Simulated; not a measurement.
# C2H3Ga at 8 levels of theory: results, times and hardware

C2H3Ga has 6 atoms, and is taken here with a charge of +1 and with spin multiplicity 2. A run at the CCSD(T)/def2-TZVPP level (152 basis functions) needed 42 s, on 4 threads of an Arm Neoverse V2. Every run below took under a minute.

Neighbour distances: Ga–C 1.92 Å, C–C 1.21 Å, Ga–H 1.56 Å, C–H 1.07 Å. Single points, run with an electronic-structure code. Settings: unrestricted. Hardware for each run: 4 threads of an Arm Neoverse V2.

| Method | Basis | Energy (hartree) | Correlation energy (hartree) | Wall time | Notes |
| --- | --- | --- | --- | --- | --- |
| PBE-D4 | def2-TZVPP (152 functions) | −2002.05238 | – | 4.0 s |  |
| r²SCAN-D4 | def2-TZVPP (152 functions) | −2002.38768 | – | 4.9 s |  |
| B3LYP-D4 | def2-TZVPP (152 functions) | −2002.50504 | – | 2.6 s |  |
| PBE0-D4 | def2-TZVPP (152 functions) | −2002.08878 | – | 2.5 s |  |
| ωB97M-V | def2-TZVPP (152 functions) | −2002.29498 | – | 13 s |  |
| B2PLYP | def2-TZVPP (152 functions) | −2002.00125 | – | 6.0 s | 11 frozen orbitals |
| MP2 | def2-QZVPP (293 functions) | −2001.12565 | −0.72822 | 28 s | 11 frozen orbitals |
| CCSD(T) | def2-TZVPP (152 functions) | −2000.86933 | −0.51645 | 42 s | 11 frozen orbitals |

No ratio to PBE-D4/def2-TZVPP is drawn for the higher levels, because of different settings or searches for a lower state.

The CCSD(T)/def2-TZVPP run was launched with `dft run in.yaml --threads 4 --pin off --events-out ev --progress --plain --max-ram 10444MiB`.

Times are wall-clock times, each measured once on a shared host, where other jobs can slow it. The times of the program are those of a development build of December 2026. Unless noted, its times include a search for a lower state from other starts. Results belong to these settings; their convergence is not shown here.
